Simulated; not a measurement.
How long does PBE0 take for C5H9FGe?

C5H9FGe (SMILES [F][GeH]1[CH2]C=CC[CH2]1) has 16 atoms, and is taken here as neutral and with spin multiplicity 3, which need not be its ground state. A run at the PBE0/def2-SVPD level (233 basis functions) finished in 13 s, on 4 threads of an Arm Neoverse V1.

Neighbour distances include: Ge–F 1.76 Å, Ge–C 1.95 to 1.96 Å, C–C 1.35 to 1.55 Å, Ge–H 1.54 Å. Single point, run with an electronic-structure code. Settings: def2-SVPD (233 functions); unrestricted. PBE0 took 13 s on 4 threads of an Arm Neoverse V1. Result: energy −2371.62159 hartree.

Another geometry was used too. Neighbour distances include: Ge–F 1.77 Å, Ge–C 1.99 to 2.00 Å, C–C 1.33 to 1.54 Å, Ge–H 1.52 Å. Single point, computed with an electronic-structure code. Settings: def2-SVP (161 functions); unrestricted; no search from other starts. r²SCAN-D4 took 5.4 s on 4 threads of an Arm Neoverse V1. Result: energy −2372.02137 hartree.

The PBE0/def2-SVPD run was launched with:
    dft run input.yaml --threads 4 --pin off --max-ram 7830MiB --events-out events.jsonl --progress --plain --runs-dir runs

Times are wall-clock times, each measured once on a shared host, where other jobs can slow it. The program was a development build of December 2026, and later builds may differ in speed. Unless noted, its times include a search for a lower state from other starts. Results belong to these settings; their convergence is not shown here.
